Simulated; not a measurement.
# How long does CCSD(T) take for WCl4?

WCl4 has 5 atoms, and is taken here as neutral and with spin multiplicity 1. A run at the CCSD(T)/def2-SVP level (104 basis functions) took 23 s, on 1 thread of an AMD EPYC 7R13 (Zen 3). Every run below took under five minutes.

Neighbour distances: W–Cl 2.24 Å. Single points, run with an electronic-structure code. Settings: def2-SVP (104 functions); core potential.

| Method | Energy (hartree) | Correlation energy (hartree) | Wall time | Hardware | Notes |
| --- | --- | --- | --- | --- | --- |
| PBE | −1906.76267 | – | 82 s | 1 thread, AMD EPYC 7R13 (Zen 3) | unrestricted |
| r²SCAN | −1907.40118 | – | 3.6 min | 1 thread, AMD EPYC 7R13 (Zen 3) | unrestricted |
| HF | −1903.96582 | – | 37 s | 1 thread, AMD EPYC 7R13 (Zen 3) | unrestricted |
| B3LYP | −1907.54396 | – | 54 s | 1 thread, AMD EPYC 7R13 (Zen 3) | unrestricted |
| PBE0 | −1906.85405 | – | 51 s | 1 thread, AMD EPYC 7R13 (Zen 3) | unrestricted |
| ωB97M-V | −1907.29568 | – | 1.9 min | 1 thread, AMD EPYC 7R13 (Zen 3) | unrestricted |
| PBE-QIDH | −1906.23360 | – | 63 s | 1 thread, AMD EPYC 7R13 (Zen 3) | 24 frozen orbitals; unrestricted |
| RPA@PBE | −1905.00158 | −1.12203 | 88 s | 1 thread, AMD EPYC 7R13 (Zen 3) | 24 frozen orbitals; unrestricted |
| SC-NEVPT2(8,8) | −1904.62020 | – | 23 s | 1 × NVIDIA H100 + 2 threads, AMD EPYC 7R13 (Zen 3) | frozen core |
| CCSD(T) | −1904.71086 | −0.76557 | 23 s | 1 thread, AMD EPYC 7R13 (Zen 3) | 24 frozen orbitals |

No ratio to PBE is drawn for the higher levels, because of different hardware or settings or searches for a lower state. ⟨S²⟩ of the unrestricted determinant reaches 1.01, against 0.00 for a pure spin state.

Another geometry was used too. Neighbour distances: W–Cl 2.25 Å. Single points, computed with an electronic-structure code. Settings: def2-SVP (104 functions); core potential. Each run used 8 threads of an Arm Neoverse V2.

| Method | Energy (hartree) | Correlation energy (hartree) | Wall time | Notes |
| --- | --- | --- | --- | --- |
| PBE | −1906.75824 | – | 0.88 s |  |
| MP2 | −1904.77836 | −0.83175 | 0.84 s | 20 frozen orbitals |

No ratio is drawn from the two times, because of searches for a lower state.

The CCSD(T) run was launched with `dft run in.yaml --threads 1 --pin off --events-out ev --progress --plain --max-ram 4096MiB --backend cpu`.

Times are wall-clock times, each measured once on a shared host, where other jobs can slow it. Other jobs may have used the GPU too. The program was a development build of December 2026, and later builds may differ in speed. Unless noted, its times include a search for a lower state from other starts. Results belong to these settings; their convergence is not shown here.
